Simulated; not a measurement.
# Timings for Si2NH3: MP2 and CCSD(T)

Si2NH3 (SMILES N[Si]=[SiH-]) has 6 atoms, and is taken here with a charge of −1 and with spin multiplicity 2. A run at the CCSD(T)/def2-SVPD level (92 basis functions) took 11 s, on 2 threads of an Arm Neoverse V2.

Neighbour distances: Si–Si 2.36 Å, Si–N 1.77 Å, Si–H 1.56 Å, N–H 1.01 to 1.02 Å. Single points, run with an electronic-structure code. Settings: unrestricted. Hardware for each run: 2 threads of an Arm Neoverse V2.

| Method | Basis | Energy (hartree) | Correlation energy (hartree) | Wall time | Notes |
| --- | --- | --- | --- | --- | --- |
| MP2 | def2-TZVPPD (184 functions) | −634.49649 | −0.43795 | 17 s | 11 frozen orbitals |
| CCSD(T) | def2-SVPD (92 functions) | −634.22158 | −0.42726 | 11 s | 11 frozen orbitals |

No cost ratio is given, since the runs differ in settings.

The CCSD(T)/def2-SVPD run was launched with `dft run input.yaml --threads 2 --pin off --max-ram 4350MiB --events-out events.jsonl --progress --plain --runs-dir runs`.

Times are wall-clock times, each measured once on a shared host, where other jobs can slow it. The times of the program are those of a development build of December 2026. Unless noted, its times include a search for a lower state from other starts. The results hold for the settings shown, and need not be converged.
